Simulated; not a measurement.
La35O54: results and run times by method

The system is a supercell of composition La35O54 with a charge of −2 per cell. A run at the r²SCAN level (89 atoms, 1×1×1 k mesh) finished in 4.8 s, on one NVIDIA H100 GPU and 4 threads of an AMD EPYC 7R13 (Zen 3).

Cell: 89 atoms, edges of 11.822, 11.822 and 12.376 Å, angles of 90°, 90° and 120°, 16.83 Å³ per atom. Single points with forces, computed with an electronic-structure code. Settings: a 1×1×1 k mesh; spin-polarised; total moment held. Each run used one NVIDIA H100 GPU and 4 threads of an AMD EPYC 7R13 (Zen 3).

Method  Basis                         Gap (eV)  Largest force (eV/Å)  Net moment (μB)  Wall time  Notes
PBE     PAW (an earlier set), 420 eV  none      0.023                 1.00             3.9 s      started from an earlier run
r²SCAN  PAW (an earlier set), 500 eV  none      0.078                 1.00             4.8 s

No cost ratio is given, since the runs differ in settings.

Each time is the wall time of a single run on a shared host, where other jobs can slow it. Other jobs may have used the GPU too. The times of the program are those of a development build of December 2026. With spin, its times can include a search for a lower state. The 1×1×1 mesh is coarse, and a denser one would cost more. The results hold for the settings shown, and need not be converged.
